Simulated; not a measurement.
# Timings for C3H11GaGe: r²SCAN, CCSD(T) and more

C3H11GaGe (SMILES C[CH2][GaH][CH2][GeH3]) has 16 atoms, and is taken here as neutral and with spin multiplicity 1. A run at the CCSD(T)/def2-SVP level (161 basis functions) finished in 60 s, on 2 threads of an Intel Xeon Platinum 8488C (Sapphire Rapids).

Neighbour distances include: Ge–C 1.97 Å, Ga–C 1.99 Å, C–C 1.53 Å, Ge–H 1.55 Å. Single points, computed with an electronic-structure code. Each one ran with 2 threads of an Intel Xeon Platinum 8488C (Sapphire Rapids).

| Method | Basis | Energy (hartree) | Correlation energy (hartree) | Wall time | Notes |
| --- | --- | --- | --- | --- | --- |
| MP2 | def2-TZVPP (343 functions) | −4119.68509 | −1.03430 | 15 s | 21 frozen orbitals |
| CCSD(T) | def2-SVP (161 functions) | −4118.97938 | −0.96973 | 60 s | 21 frozen orbitals |

No cost ratio is given, since the runs differ in settings.

Another geometry was used too. Neighbour distances include: Ge–C 1.96 Å, Ga–C 2.05 Å, C–C 1.53 Å, Ge–H 1.50 Å. Single point, computed with an electronic-structure code. Settings: def2-SVP (161 functions); no search from other starts. r²SCAN-D4 took 3.3 s on 2 threads of an Intel Xeon Platinum 8488C (Sapphire Rapids). Result: energy −4122.08421 hartree, HOMO–LUMO gap 4.68 eV.

The CCSD(T)/def2-SVP run was launched with `dft run input.yaml --threads 2 --pin off --max-ram 5220MiB --events-out events.jsonl --progress --plain --runs-dir runs`.

Each time is the wall time of a single run on a shared host, where other jobs can slow it. The program was a development build of December 2026, and later builds may differ in speed. Unless noted, its times include a search for a lower state from other starts. The results hold for the settings shown, and need not be converged.
